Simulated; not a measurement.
# The cost of calculations on Na4TiO3

The system is a crystal of composition Na4TiO3. A run at the r²SCAN level (16 atoms, 6×6×6 k mesh) took 3.7 min, on 1 thread of an Intel Xeon at 2.7 GHz.

Starting cell: 16 atoms, space group I4/mcm, edges of 6.436 Å, angles of 113.1°, 113.1° and 102.4°, 12.68 Å³ per atom. Relaxation of cell and atoms, computed with an electronic-structure code. Further output: populations. Settings: plane waves to 420 eV with PAW; a 6×6×6 k mesh; spin-polarised. PBE took 7.7 min on 1 thread of an Intel Xeon at 2.7 GHz. Result: relaxed volume 12.66 Å³/atom, no gap, net moment 3.44 μB.

Another cell: 16 atoms, space group I4/mcm, edges of 6.432 Å, angles of 113.1°, 113.1° and 102.5°, 12.66 Å³ per atom. Single point with forces, stress and populations, computed with an electronic-structure code. Settings: plane waves to 500 eV with PAW; a 6×6×6 k mesh; spin-polarised. r²SCAN took 3.7 min on 1 thread of an Intel Xeon at 2.7 GHz. Result: no gap, pressure −3.4 GPa, largest force 0.065 eV/Å, net moment 3.61 μB.

The r²SCAN run was launched with `dft run input.yaml --threads 1 --pin off --max-ram 2560MiB --backend cpu --events-out ev --progress --plain --runs-dir out`.

Each time is the wall time of a single run on a shared host, where other jobs can slow it. The times of the program are those of a development build of December 2026. With spin, its times can include a search for a lower state. Some runs may not have reached the lowest state. The results hold for the settings shown, and need not be converged.
